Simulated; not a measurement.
# The cost of calculations on C4H4Ca

C4H4Ca has 9 atoms, and is taken here as neutral and with spin multiplicity 1. A run at the CCSD(T)/def2-SVP level (100 basis functions) took 17 s, on 2 threads of an Intel Xeon at 2.5 GHz (Skylake/Cascade Lake). Every run below took under a minute.

Neighbour distances: Ca–C 2.26 to 2.57 Å, C–C 1.34 to 1.49 Å, C–H 1.09 to 1.10 Å. Single points, run with an electronic-structure code. Each run used 2 threads of an Intel Xeon at 2.5 GHz (Skylake/Cascade Lake).
- MP2 (def2-TZVPP, 216 functions; 9 frozen orbitals): 12 s; energy −831.35453 hartree, correlation energy −0.85434 hartree
- CCSD(T) (def2-SVP, 100 functions; 9 frozen orbitals): 17 s; energy −830.97043 hartree, correlation energy −0.72564 hartree

No ratio is drawn from the two times, since the runs differ in settings.

Another geometry was used too. Neighbour distances: Ca–C 2.27 to 2.60 Å, C–C 1.33 to 1.47 Å, C–H 1.08 to 1.10 Å. Single point, computed with an electronic-structure code. Settings: def2-SVP (100 functions); no search from other starts. r²SCAN-D4 took 3.9 s on 2 threads of an Intel Xeon at 2.5 GHz (Skylake/Cascade Lake). Result: energy −831.99120 hartree, HOMO–LUMO gap 2.31 eV.

The CCSD(T)/def2-SVP run was launched with `dft run input.yaml --threads 2 --pin off --max-ram 4350MiB --events-out events.jsonl --progress --plain --runs-dir runs`.

Times are wall-clock times, each measured once on a shared host, where other jobs can slow it. The program was a development build of December 2026, and later builds may differ in speed. Unless noted, its times include a search for a lower state from other starts. The results hold for the settings shown, and need not be converged.
